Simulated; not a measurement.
# Timings for AlSi3HCl: r²SCAN, CCSD(T) and more

AlSi3HCl (SMILES [Cl][AlH-]1[Si]2=[Si][Si+]12) has 6 atoms, and is taken here as neutral and with spin multiplicity 2. A run at the CCSD(T)/def2-SVP level (95 basis functions) finished in 23 s, on 2 threads of an Arm Neoverse V2.

Neighbour distances: Al–Cl 2.12 Å, Si–Si 2.22 to 2.36 Å, Al–Si 2.50 to 2.56 Å, Al–H 1.58 Å. Single points, run with an electronic-structure code. Settings: unrestricted. Each one ran with 2 threads of an Arm Neoverse V2.

| Method | Basis | Energy (hartree) | Correlation energy (hartree) | Dipole (D) | Wall time | Notes |
| --- | --- | --- | --- | --- | --- | --- |
| PBE0 | def2-TZVPD (227 functions) | −1571.12427 | – | 2.04 | 69 s | also forces |
| MP2 | def2-TZVPP (224 functions) | −1569.39125 | −0.57367 | – | 66 s | 25 frozen orbitals |
| CCSD(T) | def2-SVP (95 functions) | −1568.79100 | −0.51619 | – | 23 s | 25 frozen orbitals |

No ratio to PBE0/def2-TZVPD is drawn for MP2/def2-TZVPP or CCSD(T)/def2-SVP, since the runs differ in settings.

Another geometry was used too. Neighbour distances: Al–Cl 2.07 Å, Si–Si 2.29 to 2.63 Å, Al–Si 2.46 Å, Al–H 1.60 Å. Single point, run with an electronic-structure code. Settings: def2-SVP (95 functions); unrestricted; no search from other starts. r²SCAN-D4 took 6.6 s on 2 threads of an Arm Neoverse V2. Result: energy −1571.06847 hartree.

The CCSD(T)/def2-SVP run was launched with `dft run input.yaml --threads 2 --pin off --max-ram 4350MiB --events-out events.jsonl --progress --plain --runs-dir runs`.

Times are wall-clock times, each measured once on a host shared with other jobs, which makes it rough. The program was a development build of December 2026, and later builds may differ in speed. Unless noted, its times include a search for a lower state from other starts. The results hold for the settings shown, and need not be converged.
